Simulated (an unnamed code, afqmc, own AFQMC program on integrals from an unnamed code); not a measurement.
# What PBE cost for NbF3

NbF3 has 4 atoms, and is taken here as neutral and with spin multiplicity 3, which need not be its ground state. A run at the AFQMC/CISD/def2-TZVP level (133 basis functions) finished in afqmc, on one NVIDIA H100 GPU and 2 threads of an AMD EPYC 7R13 (Zen 3), building on an earlier run.

Neighbour distances: Nb–F 1.86 to 1.88 Å. Single points, run with the unnamed code. Settings: unrestricted; core potential.

| Method | Basis | Energy (hartree) | Correlation energy (hartree) | Wall time | Hardware | Notes |
| --- | --- | --- | --- | --- | --- | --- |
| PBE | def2-TZVP (133 functions) | −356.54542 | – | 4.9 s | 1 thread, AMD EPYC 7R13 (Zen 3) |  |
| r²SCAN | def2-TZVP (133 functions) | −356.71467 | – | 13 s | 1 thread, AMD EPYC 7R13 (Zen 3) |  |
| B3LYP | def2-TZVP (133 functions) | −356.82155 | – | 7.5 s | 1 thread, AMD EPYC 7R13 (Zen 3) |  |
| PBE0 | def2-TZVP (133 functions) | −356.50115 | – | 9.0 s | 1 thread, AMD EPYC 7R13 (Zen 3) |  |
| ωB97M-V | def2-TZVP (133 functions) | −356.63938 | – | 47 s | 1 thread, AMD EPYC 7R13 (Zen 3) |  |
| B2PLYP | def2-TZVP (133 functions) | −356.47548 | – | 13 s | 1 thread, AMD EPYC 7R13 (Zen 3) | 7 frozen orbitals |
| CCSD(T) | def2-TZVPP (149 functions) | −355.92513 | −0.90384 | 14 s | 1 × NVIDIA H100 + 1 thread, AMD EPYC 7R13 (Zen 3) | 7 frozen orbitals |
| CCSD(T) | def2-QZVPP (252 functions) | −356.02101 | −0.98283 | 42 s | 1 × NVIDIA H100 + 1 thread, AMD EPYC 7R13 (Zen 3) | 7 frozen orbitals |

No ratio to PBE/def2-TZVP is drawn for the higher levels, because of different hardware or settings or searches for a lower state.

The geometry is the same as above. Single point, computed with afqmc (an in-house AFQMC program). Settings: def2-TZVP (133 functions); unrestricted; 26 correlated electrons; integrals made beforehand; AFQMC/CISD (phaseless, with the CISD trial state; statistical error 0.49 millihartree) on one NVIDIA H100 GPU and 2 threads of an AMD EPYC 7R13 (Zen 3). Result: energy −355.90531 hartree.

Neighbour distances at the start: Nb–F 1.95 to 2.00 Å. Geometry optimisation, computed with the unnamed code. Settings: def2-SVP (73 functions); unrestricted; core potential. PBE0 took 11 s on one NVIDIA H100 GPU and 1 thread of an AMD EPYC 7R13 (Zen 3). Result: energy −356.11984 hartree, dipole 1.15 D.

The AFQMC/CISD/def2-TZVP run was launched with `afqmc ham --method phaseless --trial cisd --walkers 500 --populations 10 --least-time 60 --time-step 0.005 --steps-per-block 50 --equilibration-blocks 40 --max-blocks 4000 --target-error 0.0003 --factor-cut 1e-05 --start spin_pure --seed 6479 --release-times 0.24,0.48,0.8,1.2 --release-step 0.04 --release-every 5 --taylor-order 6`.

Each time is the wall time of a single run on a host shared with other jobs, which makes it rough. Other jobs may have used the GPU too. The times of the unnamed code are those of a development build of December 2026. Unless noted, its times include a search for a lower state from other starts. The results hold for the settings shown, and need not be converged.
